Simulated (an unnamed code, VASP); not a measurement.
# The cost of calculations on Ba2ZnSi2O7

The system is a periodic cell of composition Ba2ZnSi2O7. A run at the HSE06 level (24 atoms, 2×2×2 k mesh) needed 3.5 min in the unnamed code, on 6 threads of an Arm Neoverse V2.

Cell: 24 atoms, space group C2/c, edges of 6.831, 6.831 and 8.448 Å, angles of 102.8°, 102.8° and 103.7°, 14.89 Å³ per atom. Single points with forces, stress, DOS, Bader charges, populations and fields on a grid, computed with the unnamed code. Settings: no spin polarisation. Each run used 6 threads of an Arm Neoverse V2.
- r²SCAN (plane waves to 500 eV with PAW (an earlier set); 4×4×4 mesh; also bands on a path): 1.7 min; gap 4.77 eV, pressure 0.0 GPa, largest force 0.003 eV/Å
- HSE06 (plane waves to 420 eV with PAW (an earlier set); 2×2×2 mesh; also bands on a path): 3.5 min; gap 5.91 eV, pressure 0.1 GPa, largest force 0.151 eV/Å
- PBE0 (plane waves to 420 eV with PAW (an earlier set); 2×2×2 mesh): 1.8 min; gap 6.65 eV, pressure 0.0 GPa, largest force 0.153 eV/Å

No ratio to r²SCAN is drawn for HSE06 or PBE0, since the runs differ in settings.

The cell is the same as above. Single point with forces, stress and populations, computed with VASP 6.6.1. Settings: plane waves to 660 eV with PAW (Ba_sv, O, Si, Zn); a 2×2×2 k mesh; noncollinear spin. r²SCAN+SOC result: pressure 0.8 GPa, largest force 0.068 eV/Å.

Starting cell: 24 atoms, space group C2/c, edges of 6.821, 6.821 and 8.436 Å, angles of 103°, 103° and 103.6°, 14.81 Å³ per atom. Relaxation of cell and atoms, run with the unnamed code. Settings: plane waves to 500 eV with PAW (an earlier set); a 2×2×2 k mesh; no spin polarisation. r²SCAN took 45 s on 6 threads of an Arm Neoverse V2. Result: relaxed volume 14.89 Å³/atom, gap 4.77 eV.

The HSE06 run was launched with `dft run input.yaml --threads 6 --pin off --max-ram 14336MiB --backend cpu --events-out ev --progress --plain --runs-dir out`.

Times are wall-clock times, each measured once on a shared host, where other jobs can slow it. The times of the unnamed code are those of a development build of December 2026. Gaps are read on the k mesh, which can miss the band edges. Results belong to these settings; their convergence is not shown here.
